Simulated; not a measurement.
# How long does CCSD(T) take for MoS3?

MoS3 has 4 atoms, and is taken here with a charge of −1 and with spin multiplicity 4, which need not be its ground state. A run at the CCSD(T)/def2-SVPD level (115 basis functions) took 31 s, on 4 threads of an Arm Neoverse V2, building on an earlier run.

Neighbour distances: Mo–S 2.17 to 2.34 Å. Single points, run with an electronic-structure code. Settings: unrestricted; no search from other starts. Each run used 4 threads of an Arm Neoverse V2.

| Method | Basis | Energy (hartree) | Correlation energy (hartree) | Wall time | Notes |
| --- | --- | --- | --- | --- | --- |
| PBE-D4 | def2-TZVPD (178 functions) | −1262.52492 | – | 3.6 s | core potential; started from an earlier run |
| r²SCAN-D4 | def2-TZVPD (178 functions) | −1262.95195 | – | 8.0 s | core potential; started from an earlier run |
| HF | STO-3G (54 functions) | −5115.46405 | – | 1.1 s |  |
| CAM-B3LYP-D4 | def2-TZVPD (178 functions) | −1262.95726 | – | 13 s | core potential; started from an earlier run |
| PBE0-D4 | def2-TZVPD (178 functions) | −1262.55733 | – | 11 s | core potential; started from an earlier run |
| ωB97M-V | def2-TZVPD (178 functions) | −1262.81151 | – | 42 s | core potential; started from an earlier run |
| B2PLYP | def2-TZVPD (178 functions) | −1262.49503 | – | 10 s | 15 frozen orbitals; core potential; started from an earlier run |
| MP2 | def2-TZVPD (178 functions) | −1261.22275 | −0.91835 | 3.7 s | 15 frozen orbitals; core potential; started from an earlier run |
| RPA@PBE | def2-TZVPD (178 functions) | −1261.64899 | −1.44915 | 5.5 s | 15 frozen orbitals; core potential; started from an earlier run |
| CCSD(T) | def2-SVPD (115 functions) | −1260.68629 | −0.80034 | 31 s | 15 frozen orbitals; core potential; started from an earlier run |

No ratio to PBE-D4/def2-TZVPD is drawn for the higher levels, because of different settings or a start from an earlier run. The highest filled level lies above zero in at least one run, where the extra charge is then held only by the finite basis. ⟨S²⟩ of the unrestricted determinant reaches 4.74, against 3.75 for a pure spin state.

The CCSD(T)/def2-SVPD run was launched with `dft run in.yaml --threads 4 --pin off --events-out ev --progress --plain --max-ram 3916MiB`.

Times are wall-clock times, each measured once on a shared host, where other jobs can slow it. The times of the program are those of a development build of December 2026. Results belong to these settings; their convergence is not shown here.
